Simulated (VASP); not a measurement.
# Timings for UN: PBE and r²SCAN

The system is a periodic cell of composition UN. A run at the r²SCAN level (2 atoms, 5×5×5 k mesh) finished in 2.3 min in VASP, with 1 MPI rank on an AMD EPYC 9R14 (Zen 4).

Cell: 2 atoms, edges of 3.458 Å, angles of 60°, 14.62 Å³ per atom. Single point with forces, stress and populations, run with VASP 6.6.1. Settings: plane waves to 800 eV with PAW (N, U); a 5×5×5 k mesh; spin-polarised. r²SCAN took 2.3 min with 1 MPI rank on an AMD EPYC 9R14 (Zen 4). Result: no gap, pressure −1.9 GPa, largest force 0.163 eV/Å, net moment 1.49 μB.

The time of r²SCAN includes a first step with PBE, which took 34 s.

Another cell: 2 atoms, space group I4mm, edges of 3.458 Å, angles of 60°, 14.62 Å³ per atom. Single point with forces, stress and populations, run with VASP 6.6.1. Settings: plane waves to 600 eV with PAW (N, U); a 3×3×3 k mesh; noncollinear spin. PBE+SOC took 60 s with 1 MPI rank on an AMD EPYC 7R13 (Zen 3). Result: pressure 0.3 GPa, largest force 0.384 eV/Å.

A busy host probably lengthened the run of PBE+SOC.

Each step of the r²SCAN run was launched with `mpirun -np 1 vasp_std > vasp.out`.

Each time is the wall time of a single run on a host shared with other jobs, which makes it rough. The 3×3×3 mesh is coarse, and a denser one would cost more. Some runs may not have reached the lowest state. Results belong to these settings; their convergence is not shown here.
